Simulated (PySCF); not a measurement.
# The cost of calculations on C7H5FN2

C7H5FN2 (SMILES Fc1cccc2cn[nH]c12) has 15 atoms, and is taken here as neutral and with spin multiplicity 1. An NMR calculation at the PBE0/pcSseg-1 level (195 basis functions) took 27 s in PySCF, on 1 thread of an Arm Neoverse V1. Every run below took under a minute.

Neighbour distances include: C–F 1.35 Å, N–N 1.34 Å, C–N 1.31 to 1.36 Å, C–C 1.37 to 1.42 Å. NMR calculations, computed with PySCF 2.14.0 (with in-house routines). Settings: pcSseg-1 (195 functions); density fitting. Hardware for each run: 1 thread of an Arm Neoverse V1.

| Method | Mean C shielding (ppm) | Mean H shielding (ppm) | HOMO–LUMO gap (eV) | Wall time | Notes |
| --- | --- | --- | --- | --- | --- |
| LDA | 47.7 | 22.98 | 3.81 | 18 s | continuum solvent, chloroform; also field gradients and a triplet excitation |
| KT2 | 63.3 | 23.80 | 3.90 | 44 s |  |
| PBE0 | 54.3 | 23.33 | 5.65 | 27 s | continuum solvent, chloroform |

No ratio to LDA is drawn for PBE0, since the runs differ in settings.

Each time is the wall time of a single run on a shared host, where other jobs can slow it. Results belong to these settings; their convergence is not shown here.
